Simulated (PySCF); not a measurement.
How long does PBE0 take for CH11NOSi3?

CH11NOSi3 (SMILES C[SiH](N)[SiH2]O[SiH3]) has 17 atoms, and is taken here as neutral and with spin multiplicity 1. A TDDFT calculation at the PBE0/def2-SVPD level (223 basis functions) needed 32 s in PySCF, on 1 thread of an Arm Neoverse V1. Every run below took under a minute.

Neighbour distances include: Si–Si 2.30 Å, Si–O 1.61 to 1.63 Å, Si–N 1.73 Å, Si–C 1.90 Å. TDDFT calculations with polarisability, run with PySCF 2.14.0 (with in-house routines). Settings: density fitting. Each one ran with 1 thread of an Arm Neoverse V1.

Method  Basis                      Lowest singlet excitation (eV)  HOMO–LUMO gap (eV)  Wall time  Notes
OPBE    pcSseg-1 (178 functions)   4.80                            4.68                29 s       6 singlets and 5 triplets; Tamm–Dancoff
PBE0    def2-SVPD (223 functions)  5.54                            6.66                32 s       6 singlets and 2 triplets

No ratio is drawn from the two times, since the runs differ in settings.

Times are wall-clock times, each measured once on a shared host, where other jobs can slow it. The results hold for the settings shown, and need not be converged.
